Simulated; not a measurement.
Timings for BaP2: PBE and r²SCAN

The system is a crystal of composition BaP2. A relaxation of cell and atoms at the r²SCAN level (3 atoms, 12×12×10 k mesh) finished in 45 s, on 1 thread of an Intel Xeon 6975P-C (Granite Rapids). Every run below took under a minute.

Starting cell: 3 atoms, space group P6/mmm, edges of 4.403, 4.403 and 4.754 Å, angles of 90°, 90° and 120°, 26.60 Å³ per atom. Relaxations of cell and atoms, computed with an electronic-structure code. Settings: a 12×12×10 k mesh; no spin polarisation.

Method  Basis        Relaxed volume (Å³/atom)  Gap (eV)  Wall time  Hardware
PBE     PAW, 420 eV  24.86                     none      53 s       1 thread, Arm Neoverse V1
r²SCAN  PAW, 500 eV  24.88                     none      45 s       1 thread, Intel Xeon 6975P-C (Granite Rapids)

No cost ratio is given, since the runs differ in hardware and settings.

The r²SCAN run was launched with:
    dft run input.yaml --threads 1 --pin off --max-ram 3072MiB --backend cpu --events-out ev --progress --plain --runs-dir out

Each time is the wall time of a single run on a shared host, where other jobs can slow it. The times of the program are those of a development build of December 2026. The results hold for the settings shown, and need not be converged.
